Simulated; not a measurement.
# NaSnH3O: results and run times by method

NaSnH3O has 6 atoms, and is taken here as neutral and with spin multiplicity 1. A run at the CCSD(T)/def2-TZVPP level (155 basis functions) finished in 61 s, on 2 threads of an Arm Neoverse V2. Every run below took under five minutes.

Neighbour distances: Na–Sn 3.05 Å, Sn–O 2.53 Å, Sn–H 1.80 Å, O–H 0.96 Å. Single points, run with an electronic-structure code. Settings: def2-TZVPP (155 functions); core potential. Each one ran with 2 threads of an Arm Neoverse V2.

| Method | Energy (hartree) | Correlation energy (hartree) | HOMO–LUMO gap (eV) | Wall time | Notes |
| --- | --- | --- | --- | --- | --- |
| PBE-D4 | −453.45051 | – | – | 1.9 s |  |
| r²SCAN-D4 | −453.65359 | – | – | 4.1 s |  |
| B3LYP-D4 | −453.74761 | – | – | 2.8 s |  |
| PBE0-D4 | −453.46929 | – | 2.42 | 2.5 s |  |
| ωB97M-V | −453.54849 | – | – | 10 s |  |
| CCSD(T) | −452.61775 | −0.78700 | – | 61 s | 6 frozen orbitals |

With matching settings and hardware, r²SCAN-D4 took about 2.1 times as long as PBE-D4, ωB97M-V about 5.2 times and CCSD(T) about 32 times.

The CCSD(T) run was launched with `dft run in.yaml --threads 2 --pin off --events-out ev --progress --plain --max-ram 4352MiB`.

Each time is the wall time of a single run on a shared host, where other jobs can slow it. The times of the program are those of a development build of December 2026. Unless noted, its times include a search for a lower state from other starts. Results belong to these settings; their convergence is not shown here.
